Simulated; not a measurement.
# How long does CCSDTQ take for AsH2?

AsH2 has 3 atoms, and is taken here as neutral and with spin multiplicity 2. A run at the CCSDTQ/aug-cc-pVDZ level (54 basis functions) took 21 s, on one NVIDIA H100 GPU and 2 threads of an AMD EPYC 7R13 (Zen 3).

Neighbour distances: As–H 1.53 Å. No bond of normal length joins AsH and H, which come within 1.94 Å. Single points, computed with an electronic-structure code.

| Method | Basis | Energy (hartree) | Correlation energy (hartree) | Wall time | Hardware | Notes |
| --- | --- | --- | --- | --- | --- | --- |
| PBE | aug-cc-pVTZ (105 functions) | −2236.70890 | – | 3.3 s | 1 × NVIDIA H100 + 2 threads, AMD EPYC 7R13 (Zen 3) | unrestricted |
| r²SCAN | aug-cc-pVTZ (105 functions) | −2237.03731 | – | 3.4 s | 1 × NVIDIA H100 + 2 threads, AMD EPYC 7R13 (Zen 3) | unrestricted |
| HF | aug-cc-pVTZ (105 functions) | −2235.34956 | – | 2.6 s | 1 thread, AMD EPYC 7R13 (Zen 3) | unrestricted |
| B3LYP | aug-cc-pVTZ (105 functions) | −2237.09665 | – | 4.0 s | 1 × NVIDIA H100 + 2 threads, AMD EPYC 7R13 (Zen 3) | unrestricted |
| PBE0 | aug-cc-pVTZ (105 functions) | −2236.77295 | – | 4.6 s | 1 × NVIDIA H100 + 2 threads, AMD EPYC 7R13 (Zen 3) | unrestricted |
| ωB97M-V | aug-cc-pVTZ (105 functions) | −2236.91154 | – | 7.5 s | 1 × NVIDIA H100 + 2 threads, AMD EPYC 7R13 (Zen 3) | unrestricted |
| B2PLYP | aug-cc-pVTZ (105 functions) | −2236.63229 | – | 6.0 s | 1 × NVIDIA H100 + 2 threads, AMD EPYC 7R13 (Zen 3) | 14 frozen orbitals; unrestricted |
| RPA@PBE | aug-cc-pVTZ (105 functions) | −2235.60304 | −0.27646 | 5.5 s | 1 × NVIDIA H100 + 2 threads, AMD EPYC 7R13 (Zen 3) | 14 frozen orbitals; unrestricted |
| CCSD(T) | aug-cc-pVTZ (105 functions) | −2235.51374 | −0.16415 | 3.0 s | 1 × NVIDIA H100 + 2 threads, AMD EPYC 7R13 (Zen 3) | 14 frozen orbitals; unrestricted |
| CCSDT(Q) | aug-cc-pVTZ (105 functions) | −2235.51504 | −0.16544 | 12 s | 1 × NVIDIA H100 + 2 threads, AMD EPYC 7R13 (Zen 3) | 14 frozen orbitals; unrestricted |
| CCSDTQ | aug-cc-pVDZ (54 functions) | −2235.41795 | −0.14562 | 21 s | 1 × NVIDIA H100 + 2 threads, AMD EPYC 7R13 (Zen 3) | 14 frozen orbitals; restricted open-shell |

No ratio to PBE/aug-cc-pVTZ is drawn for the higher levels, because of different settings or searches for a lower state. CCSDT(Q)/aug-cc-pVTZ lies 1.30 millihartree below CCSD(T)/aug-cc-pVTZ.

The CCSDTQ/aug-cc-pVDZ run was launched with `dft run in.yaml --threads 2 --pin off --events-out ev --progress --plain --max-ram 24576MiB --backend cuda --devices 0, --max-vram 18GiB`.

Times are wall-clock times, each measured once on a shared host, where other jobs can slow it. Other jobs may have used the GPU too. The program was a development build of December 2026, and later builds may differ in speed. Unless noted, its times include a search for a lower state from other starts. The results hold for the settings shown, and need not be converged.
